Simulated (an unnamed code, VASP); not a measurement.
# How long does r²SCAN take for NbHg2P3?

The system is a crystal of composition NbHg2P3. A relaxation of cell and atoms at the r²SCAN+rVV10 level (6 atoms, 6×6×4 k mesh) needed 1.8 min in the unnamed code, on 2 threads of an Arm Neoverse V1.

Starting cell: 6 atoms, space group P6/mmm, edges of 4.954, 4.954 and 5.400 Å, angles of 90°, 90° and 120°, 19.13 Å³ per atom. Relaxation of cell and atoms, computed with the unnamed code. Further output: fields on a grid. Settings: plane waves to 500 eV with PAW; a 6×6×4 k mesh; no spin polarisation. r²SCAN+rVV10 took 1.8 min on 2 threads of an Arm Neoverse V1. Result: relaxed volume 20.17 Å³/atom, no gap.

The cell is the same as at the start above. Single point with forces and stress, run with VASP 6.6.1. Settings: plane waves to 500 eV with PAW (Hg, Nb_sv, P); a 6×6×6 k mesh; no spin polarisation; PBEsol with 1 MPI rank on an Intel Xeon. Result: no gap, pressure 0.5 GPa.

The r²SCAN+rVV10 run was launched with `dft run input.yaml --threads 2 --pin off --max-ram 2211MiB --backend cpu --events-out ev --progress --plain --runs-dir out`.

Times are wall-clock times, each measured once on a host shared with other jobs, which makes it rough. The unnamed code was a development build of December 2026, and later builds may differ in speed. The results hold for the settings shown, and need not be converged.
